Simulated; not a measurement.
# C2H10AlBSi: results and run times by method

C2H10AlBSi has 15 atoms, and is taken here with a charge of +1 and with spin multiplicity 2. A run at the BHLYP-D3(BJ)/pcseg-2 level (298 basis functions) needed 11 s, on 4 threads of an AMD EPYC 7B13 (Zen 3). Every run below took under a minute.

Neighbour distances include: Al–Si 2.46 Å, Al–C 1.95 to 2.00 Å, B–C 1.50 Å, Si–H 1.49 Å. Single points, computed with an electronic-structure code. Hardware for each run: 4 threads of an AMD EPYC 7B13 (Zen 3).
- BHLYP-D3(BJ) (pcseg-2, 298 functions; restricted open-shell): 11 s; energy −638.66050 hartree
- B2GP-PLYP (STO-3G, 43 functions; 13 frozen orbitals; unrestricted; also forces): 2.9 s; energy −630.61411 hartree

No cost ratio is given, since the runs differ in settings.

The BHLYP-D3(BJ)/pcseg-2 run was launched with `dft run in.yaml --threads 4 --pin off --events-out ev --progress --plain --max-ram 10444MiB`.

Times are wall-clock times, each measured once on a host shared with other jobs, which makes it rough. The times of the program are those of a development build of December 2026. Unless noted, its times include a search for a lower state from other starts. The results hold for the settings shown, and need not be converged.
